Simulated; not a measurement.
Timings for Li4NH: PBE, HSE06 and more

The system is a crystal of composition Li4NH. A run at the HSE06 level (12 atoms, 4×4×4 k mesh) finished in 96 s, on 4 threads of an Intel Xeon Platinum 8259CL (Cascade Lake). Every run below took under five minutes.

Cell: 12 atoms, space group I4_1/a, edges of 5.987 Å, angles of 132.4°, 132.4° and 69.6°, 9.56 Å³ per atom. Single points with forces, stress and bands on a path, run with an electronic-structure code. Settings: no spin polarisation. Each one ran with 4 threads of an Intel Xeon Platinum 8259CL (Cascade Lake).

Method  Basis        k mesh  Gap (eV)  Pressure (GPa)  Largest force (eV/Å)  Wall time  Notes
PBE     PAW, 420 eV  8×8×8   2.05      0.7             0.072                 9.2 s
r²SCAN  PAW, 500 eV  8×8×8   2.48      0.0             0.002                 8.6 s      also fields on a grid
HSE06   PAW, 420 eV  4×4×4   3.06      −0.7            0.048                 96 s
PBE0    PAW, 420 eV  4×4×4   3.76      −0.6            0.049                 2.5 min

No ratio to PBE is drawn for r²SCAN, HSE06 or PBE0, since the runs differ in settings.

Starting cell: 12 atoms, space group I4_1/a, edges of 6.014 Å, angles of 132.5°, 132.5° and 69.5°, 9.68 Å³ per atom. Relaxations of cell and atoms, run with an electronic-structure code. Settings: a 6×6×6 k mesh; no spin polarisation. Each one ran with 4 threads of an Intel Xeon Platinum 8259CL (Cascade Lake).

Method  Basis        Relaxed volume (Å³/atom)  Gap (eV)  Wall time  Notes
PBEsol  PAW, 420 eV  9.47                      1.95      14 s
r²SCAN  PAW, 500 eV  9.56                      2.48      21 s       also fields on a grid

No ratio is drawn from the two times, since the runs differ in settings.

The HSE06 run was launched with:
    dft run input.yaml --threads 4 --pin off --max-ram 7372MiB --backend cpu --events-out ev --progress --plain --runs-dir out

Times are wall-clock times, each measured once on a host shared with other jobs, which makes it rough. The times of the program are those of a development build of December 2026. Gaps are read on the k mesh, which can miss the band edges. The results hold for the settings shown, and need not be converged.
